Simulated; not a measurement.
# How long does HSE06 take for Y2Pb30S32?

The system is a supercell of composition Y2Pb30S32. A run at the HSE06 level (64 atoms, 1×1×1 shifted k mesh) needed 52 s, on one NVIDIA GB300 GPU and 8 threads of an Arm Neoverse V2. Every run below took under a minute.

Cell: 64 atoms, edges of 11.800 Å, angles of 90°, 25.67 Å³ per atom. Single point with forces, populations and analysis of states, computed with an electronic-structure code. Settings: plane waves to 420 eV with PAW; a 1×1×1 shifted k mesh; no spin polarisation; symmetry off. HSE06 took 52 s on one NVIDIA GB300 GPU and 8 threads of an Arm Neoverse V2. Result: largest force 0.025 eV/Å.

At one k point in this cell, the results of HSE06 may be off.

Starting cell: 64 atoms, edges of 11.800 Å, angles of 90°, 25.67 Å³ per atom. Its atoms' positions may differ from those above. Relaxation of the atoms, computed with an electronic-structure code. Further output: populations. Settings: plane waves to 420 eV with PAW; a 1×1×1 shifted k mesh; no spin polarisation; symmetry off. PBEsol took 8.1 s on one NVIDIA GB300 GPU and 8 threads of an Arm Neoverse V2. Result: gap 0.22 eV.

The HSE06 run was launched with `dft run in.yaml --threads 8 --pin off --max-ram 118750MiB --runs-dir r --events-out ev --progress --plain --backend cuda --devices 0,`.

Times are wall-clock times, each measured once on a host shared with other jobs, which makes it rough. Other jobs may have used the GPU too. The program was a development build of December 2026, and later builds may differ in speed. Gaps lie between the cell's highest filled and lowest empty level on the k mesh. Results belong to these settings; their convergence is not shown here.
